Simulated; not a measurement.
# C2HFS: results and run times by method

C2HFS has 5 atoms, and is taken here with a charge of +1 and with spin multiplicity 2. A run at the CCSD(T)/def2-TZVPP level (149 basis functions) finished in 62 s, on 2 threads of an AMD EPYC 7B13 (Zen 3).

Neighbour distances: C–S 1.55 Å, C–F 1.34 Å, C–C 1.31 Å, C–H 1.08 Å. Single points, run with an electronic-structure code. Settings: unrestricted. Each one ran with 2 threads of an AMD EPYC 7B13 (Zen 3).

| Method | Basis | Energy (hartree) | Correlation energy (hartree) | Wall time | Notes |
| --- | --- | --- | --- | --- | --- |
| PBE-D4 | def2-TZVPP (149 functions) | −574.18508 | – | 1.8 s |  |
| r²SCAN-D4 | def2-TZVPP (149 functions) | −574.42428 | – | 3.9 s |  |
| B3LYP-D4 | def2-TZVPP (149 functions) | −574.55624 | – | 2.7 s |  |
| PBE0-D4 | def2-TZVPP (149 functions) | −574.20607 | – | 2.7 s |  |
| ωB97M-V | def2-TZVPP (149 functions) | −574.45910 | – | 7.5 s |  |
| B2PLYP | def2-TZVPP (149 functions) | −574.28898 | – | 5.5 s | 8 frozen orbitals |
| MP2 | def2-QZVPP (271 functions) | −573.73136 | −0.70925 | 20 s | 8 frozen orbitals |
| CCSD(T) | def2-TZVPP (149 functions) | −573.73719 | −0.73343 | 62 s | 8 frozen orbitals |

No ratio to PBE-D4/def2-TZVPP is drawn for the higher levels, because of different settings or searches for a lower state. ⟨S²⟩ of the unrestricted determinant reaches 1.14, against 0.75 for a pure spin state. The T1 diagnostic reaches 0.048, so coupled cluster is less dependable here than usual.

The CCSD(T)/def2-TZVPP run was launched with `dft run in.yaml --threads 2 --pin off --events-out ev --progress --plain --max-ram 4352MiB`.

Each time is the wall time of a single run on a host shared with other jobs, which makes it rough. The program was a development build of December 2026, and later builds may differ in speed. Unless noted, its times include a search for a lower state from other starts. The results hold for the settings shown, and need not be converged.
